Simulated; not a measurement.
# What PBE and CCSDT(Q) cost for GaBr

GaBr has 2 atoms, and is taken here with a charge of +1 and with spin multiplicity 6, which need not be its ground state. A run at the CCSDT(Q)/cc-pVDZ level (54 basis functions) finished in 19 s, on 1 thread of an AMD EPYC 7B13 (Zen 3). Every run below took under a minute.

Neighbour distances: Ga–Br 2.53 Å. Single points, computed with an electronic-structure code. Each one ran with 1 thread of an AMD EPYC 7B13 (Zen 3).

| Method | Basis | Energy (hartree) | Correlation energy (hartree) | Wall time | Notes |
| --- | --- | --- | --- | --- | --- |
| PBE | cc-pVDZ (54 functions) | −4497.54906 | – | 3.2 s | unrestricted |
| r²SCAN | cc-pVDZ (54 functions) | −4498.20562 | – | 9.0 s | unrestricted; also forces |
| HF | cc-pVDZ (54 functions) | −4495.00636 | – | 3.0 s | unrestricted |
| B3LYP | cc-pVDZ (54 functions) | −4498.29839 | – | 2.6 s | unrestricted |
| BHLYP | cc-pVDZ (54 functions) | −4498.20425 | – | 2.5 s | unrestricted |
| r²SCANh | cc-pVDZ (54 functions) | −4498.19801 | – | 4.7 s | unrestricted |
| B2PLYP | cc-pVDZ (54 functions) | −4497.39056 | – | 3.6 s | 28 frozen orbitals; unrestricted |
| MP2 | cc-pVDZ (54 functions) | −4495.11848 | −0.11212 | 6.0 s | 18 frozen orbitals; unrestricted |
| RPA@PBE | cc-pVDZ (54 functions) | −4495.16883 | −0.19064 | 4.8 s | 28 frozen orbitals; unrestricted |
| FIC-NEVPT4(SD)(5,7) | 6-31G (58 functions) | −4494.40318 | – | 19 s | frozen core; restricted open-shell |
| CCSD(T) | cc-pVDZ (54 functions) | −4495.11369 | −0.10733 | 13 s | 28 frozen orbitals; unrestricted; also forces |
| CCSD(T) | cc-pVTZ (86 functions) | −4495.31347 | −0.15091 | 27 s | 28 frozen orbitals; unrestricted; also forces |
| CCSDT(Q) | cc-pVDZ (54 functions) | −4495.11432 | −0.10795 | 19 s | 28 frozen orbitals; unrestricted |

No ratio to PBE/cc-pVDZ is drawn for the higher levels, because of different settings or searches for a lower state. CCSDT(Q)/cc-pVDZ lies 0.63 millihartree below CCSD(T)/cc-pVDZ.

The CCSDT(Q)/cc-pVDZ run was launched with `dft run in.yaml --threads 1 --pin off --events-out ev --progress --plain --max-ram 2393MiB`.

Times are wall-clock times, each measured once on a shared host, where other jobs can slow it. The times of the program are those of a development build of December 2026. Unless noted, its times include a search for a lower state from other starts. Results belong to these settings; their convergence is not shown here.
